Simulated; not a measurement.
# Al2NH2F2: results and run times by method

Al2NH2F2 has 7 atoms, and is taken here as neutral and with spin multiplicity 2. A run at the r²SCAN-D4/def2-SVP level (88 basis functions) finished in 3.9 s, on 2 threads of an Intel Xeon Platinum 8259CL (Cascade Lake).

Neighbour distances include: Al–Al 2.66 Å, Al–F 1.65 to 1.66 Å, Al–N 1.80 to 1.83 Å, Al–H 1.53 Å. Single points, run with an electronic-structure code. Settings: unrestricted. Hardware for each run: 2 threads of an Intel Xeon Platinum 8259CL (Cascade Lake).

| Method | Basis | Energy (hartree) | Wall time | Notes |
| --- | --- | --- | --- | --- |
| r²SCAN-D4 | def2-SVP (88 functions) | −740.13425 | 3.9 s | no search from other starts |
| HF | STO-3G (35 functions) | −729.03675 | 0.81 s |  |

No ratio is drawn from the two times, since the runs differ in settings.

The r²SCAN-D4/def2-SVP run was launched with `dft run input.yaml --threads 2 --pin off --max-ram 4350MiB --events-out events.jsonl --progress --plain --runs-dir runs`.

Each time is the wall time of a single run on a host shared with other jobs, which makes it rough. The times of the program are those of a development build of December 2026. Unless noted, its times include a search for a lower state from other starts. Results belong to these settings; their convergence is not shown here.
